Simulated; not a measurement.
# Timings for TlGeF3: PBEsol and r²SCAN

The system is a crystal of composition TlGeF3. A relaxation of cell and atoms at the r²SCAN+rVV10 level (5 atoms, 6×6×6 k mesh) finished in 79 s, on 2 threads of an Arm Neoverse V2. Every run below took under ten minutes.

Starting cell: 5 atoms, space group R3m, edges of 4.570 Å, angles of 96.7°, 18.66 Å³ per atom. Relaxation of cell and atoms, run with an electronic-structure code. Further output: fields on a grid. Settings: plane waves to 500 eV with PAW; a 6×6×6 k mesh; no spin polarisation. r²SCAN+rVV10 took 79 s on 2 threads of an Arm Neoverse V2. Result: relaxed volume 18.38 Å³/atom, gap 3.01 eV.

Starting cell: 10 atoms, space group P1, edges of 4.626, 4.503 and 9.028 Å, angles of 96.9°, 96.7° and 96.8°, 18.38 Å³ per atom. Relaxation of cell and atoms, computed with an electronic-structure code. Settings: plane waves to 420 eV with PAW; a 4×4×2 k mesh; no spin polarisation. PBEsol took 6.2 min on 2 threads of an Arm Neoverse V2. Result: relaxed volume 20.21 Å³/atom, gap 3.25 eV.

The r²SCAN+rVV10 run was launched with `dft run input.yaml --threads 2 --pin off --max-ram 2211MiB --backend cpu --events-out ev --progress --plain --runs-dir out`.

Each time is the wall time of a single run on a shared host, where other jobs can slow it. The program was a development build of December 2026, and later builds may differ in speed. Gaps are read on the k mesh, which can miss the band edges. Results belong to these settings; their convergence is not shown here.
